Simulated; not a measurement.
GaH2OCl3: results and run times by method

GaH2OCl3 has 7 atoms, and is taken here as neutral and with spin multiplicity 1. A geometry optimisation at the PBE0-D4/def2-SVP level (110 basis functions) needed 25 s, on 2 threads of an Arm Neoverse V2. Every run below took under a minute.

Neighbour distances at the start: Ga–Cl 2.12 to 2.21 Å, O–H 0.96 to 0.98 Å. No bond of normal length joins GaCl3 and H2O, which come within 2.57 Å. Geometry optimisation, computed with an electronic-structure code. Settings: def2-SVP (110 functions). PBE0-D4 took 25 s on 2 threads of an Arm Neoverse V2. Result: energy −3380.56629 hartree, dipole 4.60 D.

Neighbour distances at the start: Ga–Cl 2.12 to 2.21 Å, O–H 0.97 to 0.99 Å. No bond of normal length joins GaCl3 and H2O, which come within 2.57 Å. Geometry optimisation, run with an electronic-structure code. Settings: def2-SVP (110 functions). r²SCAN took 24 s on 4 threads of an Arm Neoverse V1. Result: energy −3381.21784 hartree, dipole 4.69 D.

The PBE0-D4 run was launched with:
    dft run input.yaml --threads 2 --pin off --max-ram 3072MiB --backend cpu --events-out ev --progress --plain --runs-dir out

Times are wall-clock times, each measured once on a shared host, where other jobs can slow it. The times of the program are those of a development build of December 2026. Unless noted, its times include a search for a lower state from other starts. Results belong to these settings; their convergence is not shown here.
